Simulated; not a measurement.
# How long does PBE0 take for Cd3H12Se3?

Cd3H12Se3 has 18 atoms, and is taken here with a charge of +1 and with spin multiplicity 2. A run at the PBE0-D4/def2-SVP level (249 basis functions) needed 70 s, on 4 threads of an Arm Neoverse V1. Every run below took under five minutes.

Neighbour distances: Cd–Se 3.30 Å, Cd–H 1.70 Å, Se–H 1.48 Å. No bond of normal length joins CdH2, CdH4Se and CdH6Se2, which come within 3.30 Å. Single points, run with an electronic-structure code. Settings: def2-SVP (249 functions); unrestricted; no search from other starts; core potential. Hardware for each run: 4 threads of an Arm Neoverse V1.

| Method | Energy (hartree) | Wall time | Notes |
| --- | --- | --- | --- |
| PBE-D4 | −7712.67148 | 39 s | started from an earlier run |
| BHLYP-D4 | −7713.40861 | 88 s | started from an earlier run |
| PBE0-D4 | −7712.86440 | 70 s |  |

No ratio to PBE-D4 is drawn for BHLYP-D4 or PBE0-D4, because of different settings or a start from an earlier run.

The PBE0-D4 run was launched with `dft run in.yaml --threads 4 --pin off --events-out ev --progress --plain --max-ram 4787MiB`.

Each time is the wall time of a single run on a host shared with other jobs, which makes it rough. The times of the program are those of a development build of December 2026. The results hold for the settings shown, and need not be converged.
